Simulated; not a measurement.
# The cost of calculations on La36HO54

The system is a supercell of composition La36HO54. A run at the HSE06 level (91 atoms, 1×1×1 k mesh) finished in 66 s, on one NVIDIA H100 GPU and 4 threads of an AMD EPYC 7R13 (Zen 3). Every run below took under five minutes.

Cell: 91 atoms, edges of 11.822, 11.822 and 12.376 Å, angles of 90°, 90° and 120°, 16.46 Å³ per atom. Single points with forces, computed with an electronic-structure code. Settings: spin-polarised; total moment held. Each run used one NVIDIA H100 GPU and 4 threads of an AMD EPYC 7R13 (Zen 3).

| Method | Basis | k mesh | Gap (eV) | Largest force (eV/Å) | Net moment (μB) | Wall time |
| --- | --- | --- | --- | --- | --- | --- |
| PBE | PAW (an earlier set), 420 eV | 1×1×1 shifted | 1.13 | 0.044 | 1.00 | 9.8 s |
| r²SCAN | PAW (an earlier set), 500 eV | 1×1×1 | 1.66 | 0.117 | 1.00 | 14 s |
| HSE06 | PAW (an earlier set), 420 eV | 1×1×1 | 2.57 | 0.162 | 1.00 | 66 s |

No ratio to PBE is drawn for r²SCAN or HSE06, since the runs differ in settings. A busy host probably lengthened the run of r²SCAN.

Each time is the wall time of a single run on a host shared with other jobs, which makes it rough. Other jobs may have used the GPU too. The times of the program are those of a development build of December 2026. With spin, its times can include a search for a lower state. Gaps lie between the cell's highest filled and lowest empty level on the k mesh. Results belong to these settings; their convergence is not shown here.
